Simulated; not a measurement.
# Timings for SiN2H2IF: r²SCAN, CCSD(T) and more

SiN2H2IF (SMILES F[Si]1(I)NN1) has 7 atoms, and is taken here as neutral and with spin multiplicity 1. A run at the CCSD(T)/def2-SVP level (96 basis functions) needed 30 s, on 1 thread of an Intel Xeon at 2.5 GHz (Skylake/Cascade Lake).

Neighbour distances include: Si–I 2.41 Å, Si–F 1.61 Å, Si–N 1.71 to 1.72 Å, N–N 1.60 Å. Single points, computed with an electronic-structure code. Settings: core potential. Each one ran with 1 thread of an Intel Xeon at 2.5 GHz (Skylake/Cascade Lake).
- PBE0 (def2-TZVPD, 234 functions; also forces): 35 s; energy −797.59039 hartree, HOMO–LUMO gap 6.33 eV, dipole 0.99 D
- MP2 (def2-TZVPP, 213 functions; 12 frozen orbitals): 23 s; energy −796.52432 hartree, correlation energy −1.27297 hartree
- CCSD(T) (def2-SVP, 96 functions; 12 frozen orbitals): 30 s; energy −795.62928 hartree, correlation energy −0.77305 hartree

No ratio to PBE0/def2-TZVPD is drawn for MP2/def2-TZVPP or CCSD(T)/def2-SVP, since the runs differ in settings.

Another geometry was used too. Neighbour distances include: Si–I 2.42 Å, Si–F 1.59 Å, Si–N 1.71 Å, N–N 1.52 Å. Single point, computed with an electronic-structure code. Settings: def2-SVP (96 functions); no search from other starts; core potential. r²SCAN-D4 took 5.7 s on 1 thread of an Intel Xeon at 2.5 GHz (Skylake/Cascade Lake). Result: energy −797.51965 hartree.

The CCSD(T)/def2-SVP run was launched with `dft run input.yaml --threads 1 --pin off --max-ram 2610MiB --events-out events.jsonl --progress --plain --runs-dir runs`.

Each time is the wall time of a single run on a shared host, where other jobs can slow it. The program was a development build of December 2026, and later builds may differ in speed. Unless noted, its times include a search for a lower state from other starts. Results belong to these settings; their convergence is not shown here.
